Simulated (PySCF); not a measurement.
# SmOCl: results and run times by method

SmOCl has 3 atoms, and is taken here as neutral and with spin multiplicity 1. A run at the r²SCAN level (65 basis functions) finished in 6.5 s in PySCF, on 2 threads of an AMD EPYC 7571, building on an earlier run. Every run below took under ten seconds.

Neighbour distances: Sm–Cl 2.57 Å, Sm–O 1.84 Å. Single points with forces, computed with PySCF 2.14.0. Settings: Sm lcecp-1-SVP with ECP51, O def2-SVP, Cl def2-SVP (65 functions); density fitting; 5 f electrons in the core, outside the multiplicity; started from an earlier run. Hardware for each run: 2 threads of an AMD EPYC 7571.
- r²SCAN: 6.5 s; energy −569.99530 hartree, HOMO–LUMO gap 3.41 eV, dipole 7.45 D
- HF: 2.4 s; energy −568.52360 hartree, HOMO–LUMO gap 9.69 eV, dipole 8.80 D

No ratio is drawn from the two times, because of a start from an earlier run.

The r²SCAN run was launched with `OMP_NUM_THREADS=2 python run.py`.

Times are wall-clock times, each measured once on a shared host, where other jobs can slow it. The results hold for the settings shown, and need not be converged.
